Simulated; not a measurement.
# What PBE0 and CCSD(T) cost for CHLiNaSe

CHLiNaSe has 5 atoms, and is taken here with a charge of −1 and with spin multiplicity 3, which need not be its ground state. A run at the CCSD(T)/def2-SVPD level (99 basis functions) needed 1.7 min, on 1 thread of an Arm Neoverse V1. Every run below took under five minutes.

Neighbour distances include: C–Se 1.81 Å, Li–Se 2.50 Å, Na–Li 3.34 Å, Li–C 2.16 Å. Single points, run with an electronic-structure code. Settings: unrestricted. Each run used 1 thread of an Arm Neoverse V1.
- PBE0 (def2-TZVPD, 155 functions; also forces): 41 s; energy −2609.60823 hartree
- MP2 (def2-TZVPPD, 168 functions; 11 frozen orbitals): 81 s; energy −2608.20591 hartree, correlation energy −0.60670 hartree
- CCSD(T) (def2-SVPD, 99 functions; 11 frozen orbitals): 1.7 min; energy −2607.60443 hartree, correlation energy −0.40850 hartree

No ratio to PBE0/def2-TZVPD is drawn for MP2/def2-TZVPPD or CCSD(T)/def2-SVPD, since the runs differ in settings. ⟨S²⟩ of the unrestricted determinant reaches 2.72, against 2.00 for a pure spin state. The T1 diagnostic reaches 0.065, so coupled cluster is less dependable here than usual.

The CCSD(T)/def2-SVPD run was launched with `dft run input.yaml --threads 1 --pin off --max-ram 2610MiB --events-out events.jsonl --progress --plain --runs-dir runs`.

Times are wall-clock times, each measured once on a shared host, where other jobs can slow it. The program was a development build of December 2026, and later builds may differ in speed. Unless noted, its times include a search for a lower state from other starts. The results hold for the settings shown, and need not be converged.
